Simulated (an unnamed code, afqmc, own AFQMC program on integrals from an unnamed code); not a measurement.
# GaAlCl at 12 levels of theory: results, times and hardware

GaAlCl has 3 atoms, and is taken here with a charge of +1 and with spin multiplicity 3, which need not be its ground state. A run at the CCSDT(Q)/cc-pVTZ level (111 basis functions) needed 25 s in the unnamed code, on one NVIDIA H100 GPU and 2 threads of an AMD EPYC 7R13 (Zen 3).

Neighbour distances: Ga–Al 2.32 Å, Al–Cl 2.09 Å. Single points, run with the unnamed code. Settings: unrestricted.

| Method | Basis | Energy (hartree) | Correlation energy (hartree) | Wall time | Hardware | Notes |
| --- | --- | --- | --- | --- | --- | --- |
| PBE | cc-pVTZ (111 functions) | −2626.65753 | – | 8.0 s | 1 × NVIDIA H100 + 2 threads, AMD EPYC 7R13 (Zen 3) |  |
| r²SCAN | cc-pVTZ (111 functions) | −2627.20378 | – | 7.0 s | 1 × NVIDIA H100 + 2 threads, AMD EPYC 7R13 (Zen 3) |  |
| HF | cc-pVTZ (111 functions) | −2624.51050 | – | 4.9 s | 1 thread, AMD EPYC 7R13 (Zen 3) |  |
| B3LYP | cc-pVTZ (111 functions) | −2627.35359 | – | 6.5 s | 1 × NVIDIA H100 + 2 threads, AMD EPYC 7R13 (Zen 3) |  |
| PBE0 | cc-pVTZ (111 functions) | −2626.75558 | – | 9.0 s | 1 × NVIDIA H100 + 2 threads, AMD EPYC 7R13 (Zen 3) |  |
| ωB97M-V | cc-pVTZ (111 functions) | −2627.13043 | – | 9.0 s | 1 × NVIDIA H100 + 2 threads, AMD EPYC 7R13 (Zen 3) |  |
| B2PLYP | cc-pVTZ (111 functions) | −2626.61471 | – | 11 s | 1 × NVIDIA H100 + 2 threads, AMD EPYC 7R13 (Zen 3) | 24 frozen orbitals |
| MP2 | 6-31G (55 functions) | −2624.11039 | −0.07854 | 1.6 s | 1 thread, Arm Neoverse V2 | 24 frozen orbitals |
| RPA@PBE | cc-pVTZ (111 functions) | −2624.94990 | −0.48331 | 8.0 s | 1 × NVIDIA H100 + 2 threads, AMD EPYC 7R13 (Zen 3) | 24 frozen orbitals |
| CCSD(T) | cc-pVTZ (111 functions) | −2624.81242 | −0.30192 | 16 s | 1 × NVIDIA H100 + 2 threads, AMD EPYC 7R13 (Zen 3) | 24 frozen orbitals |
| CCSD(T) | def2-QZVPP (229 functions) | −2624.84921 | −0.32865 | 14 s | 1 × NVIDIA H100 + 1 thread, AMD EPYC 7R13 (Zen 3) | 24 frozen orbitals |
| CCSDT(Q) | cc-pVTZ (111 functions) | −2624.81442 | −0.30392 | 25 s | 1 × NVIDIA H100 + 2 threads, AMD EPYC 7R13 (Zen 3) | 24 frozen orbitals |

No ratio to PBE/cc-pVTZ is drawn for the higher levels, because of different hardware or settings or searches for a lower state. CCSDT(Q)/cc-pVTZ lies 2.00 millihartree below CCSD(T)/cc-pVTZ. A busy host probably lengthened several of these runs.

The geometry is the same as above. Single point, run with afqmc (an in-house AFQMC program). Settings: cc-pVDZ (63 functions); unrestricted; 12 correlated electrons; integrals made beforehand. AFQMC/HF (phaseless, with the HF trial state; statistical error 1.97 millihartree) result: energy −2624.64031 hartree.

The CCSDT(Q)/cc-pVTZ run was launched with `dft run in.yaml --threads 2 --pin off --events-out ev --progress --plain --max-ram 24576MiB --backend cuda --devices 0, --max-vram 18GiB`.

Times are wall-clock times, each measured once on a host shared with other jobs, which makes it rough. Other jobs may have used the GPU too. The times of the unnamed code are those of a development build of December 2026. Unless noted, its times include a search for a lower state from other starts. Results belong to these settings; their convergence is not shown here.
